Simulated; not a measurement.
How long does CCSD(T) take for AlSnSiH3F2?

AlSnSiH3F2 (SMILES [F][Al]([F])[Sn][SiH3]) has 8 atoms, and is taken here as neutral and with spin multiplicity 1. A run at the CCSD(T)/def2-SVP level (105 basis functions) finished in 9.0 s, on 2 threads of an Intel Xeon 6975P-C (Granite Rapids). Every run below took under ten seconds.

Neighbour distances: Sn–Si 2.66 Å, Al–Sn 2.69 Å, Al–F 1.67 Å, Si–H 1.50 Å. Single points, computed with an electronic-structure code. Settings: core potential. Each one ran with 2 threads of an Intel Xeon 6975P-C (Granite Rapids).

Method   Basis                       Energy (hartree)  Correlation energy (hartree)  HOMO–LUMO gap (eV)  Dipole (D)  Wall time  Notes
PBE0     def2-TZVPD (249 functions)  −947.55319        –                             3.21                3.56        7.5 s      also forces
MP2      def2-TZVPP (238 functions)  −946.09748        −1.00666                      –                   –           6.9 s      16 frozen orbitals
CCSD(T)  def2-SVP (105 functions)    −945.31320        −0.67633                      –                   –           9.0 s      16 frozen orbitals

No ratio to PBE0/def2-TZVPD is drawn for MP2/def2-TZVPP or CCSD(T)/def2-SVP, since the runs differ in settings.

Another geometry was used too. Neighbour distances: Sn–Si 2.61 Å, Al–Sn 2.66 Å, Al–F 1.67 Å, Si–H 1.47 to 1.48 Å. Single point, run with an electronic-structure code. Settings: def2-SVP (105 functions); no search from other starts; core potential. r²SCAN-D4 took 1.2 s on 2 threads of an Intel Xeon 6975P-C (Granite Rapids). Result: energy −947.46458 hartree, HOMO–LUMO gap 1.58 eV.

The CCSD(T)/def2-SVP run was launched with:
    dft run input.yaml --threads 2 --pin off --max-ram 4350MiB --events-out events.jsonl --progress --plain --runs-dir runs

Times are wall-clock times, each measured once on a shared host, where other jobs can slow it. The times of the program are those of a development build of December 2026. Unless noted, its times include a search for a lower state from other starts. The results hold for the settings shown, and need not be converged.
